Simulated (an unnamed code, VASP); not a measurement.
# Ru19Cu: PBEsol and r²SCAN

The system is a slab of composition Ru19Cu. A relaxation of the atoms at the r²SCAN+rVV10 level (20 atoms, 9×9×1 k mesh) finished in 3.6 min in the unnamed code, on 4 threads of an Intel Xeon 6975P-C (Granite Rapids).

Starting cell: 20 atoms, edges of 5.392, 5.392 and 20.519 Å, angles of 90°, 90° and 120°. Relaxation of the atoms, computed with the unnamed code. Further output: fields on a grid. Settings: plane waves to 500 eV with PAW (an earlier set); a 9×9×1 k mesh; no spin polarisation. r²SCAN+rVV10 took 3.6 min on 4 threads of an Intel Xeon 6975P-C (Granite Rapids). Result: no gap.

Another structure of this composition: 20 atoms, edges of 5.380, 5.380 and 20.501 Å, angles of 90°, 90° and 120°. Single point with forces and stress, run with VASP 6.6.1. Settings: plane waves to 520 eV with PAW (Cu, Ru_pv); a 9×9×1 k mesh; no spin polarisation; PBEsol. Result: no gap, largest force 0.014 eV/Å.

The r²SCAN+rVV10 run was launched with `dft run input.yaml --threads 4 --pin off --max-ram 10240MiB --backend cpu --events-out ev --progress --plain --runs-dir out`.

Times are wall-clock times, each measured once on a shared host, where other jobs can slow it. The times of the unnamed code are those of a development build of December 2026. The results hold for the settings shown, and need not be converged.
